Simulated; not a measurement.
# How long does CCSD(T) take for C2H5FSi?

C2H5FSi (SMILES F[SiH]1CC1) has 9 atoms, and is taken here as neutral and with spin multiplicity 1. A run at the CCSD(T)/def2-TZVPP level (205 basis functions) took 58 s, on 2 threads of an Intel Xeon Platinum 8259CL (Cascade Lake). Every run below took under a minute.

Neighbour distances include: Si–F 1.60 Å, Si–C 1.82 Å, C–C 1.58 Å, Si–H 1.47 Å. Single points, computed with an electronic-structure code. Each run used 2 threads of an Intel Xeon Platinum 8259CL (Cascade Lake).

| Method | Basis | Energy (hartree) | Correlation energy (hartree) | HOMO–LUMO gap (eV) | Dipole (D) | Wall time | Notes |
| --- | --- | --- | --- | --- | --- | --- | --- |
| LDA | def2-TZVPP (205 functions) | −466.11785 | – | 5.48 | – | 2.0 s |  |
| revPBE-D4 | def2-TZVPP (205 functions) | −468.56004 | – | 5.63 | – | 2.8 s |  |
| B97M-V | def2-TZVPP (205 functions) | −468.55730 | – | 6.16 | – | 9.5 s |  |
| r²SCAN-D4 | def2-TZVPP (205 functions) | −468.54816 | – | 6.26 | 1.23 | 5.5 s | also forces |
| BHLYP-D4 | def2-TZVPP (205 functions) | −468.58249 | – | 9.74 | – | 3.2 s |  |
| HSE06-D4 | def2-TZVPP (205 functions) | −468.33596 | – | 6.95 | – | 3.9 s |  |
| PBE0-D4 | def2-TZVPP (205 functions) | −468.35193 | – | 7.73 | – | 3.6 s |  |
| PBE-QIDH | def2-TZVPP (205 functions) | −468.24000 | – | – | – | 7.0 s | 8 frozen orbitals |
| MP2 | def2-QZVPP (391 functions) | −467.90484 | −0.76408 | – | – | 24 s | 8 frozen orbitals |
| RPA@PBE | def2-TZVPP (205 functions) | −468.23268 | −1.15600 | – | – | 6.5 s | 8 frozen orbitals |
| CCSD(T) | def2-TZVPP (205 functions) | −467.89041 | −0.76735 | – | – | 58 s | 8 frozen orbitals |

On like hardware and at like settings, PBE-QIDH/def2-TZVPP took about 3.6 times as long as LDA/def2-TZVPP, RPA@PBE/def2-TZVPP about 3.3 times and CCSD(T)/def2-TZVPP about 29 times. No ratio to LDA/def2-TZVPP is drawn for r²SCAN-D4/def2-TZVPP or MP2/def2-QZVPP, since the runs differ in settings.

The CCSD(T)/def2-TZVPP run was launched with `dft run in.yaml --threads 2 --pin off --events-out ev --progress --plain --max-ram 4352MiB`.

Times are wall-clock times, each measured once on a host shared with other jobs, which makes it rough. The program was a development build of December 2026, and later builds may differ in speed. Unless noted, its times include a search for a lower state from other starts. The results hold for the settings shown, and need not be converged.
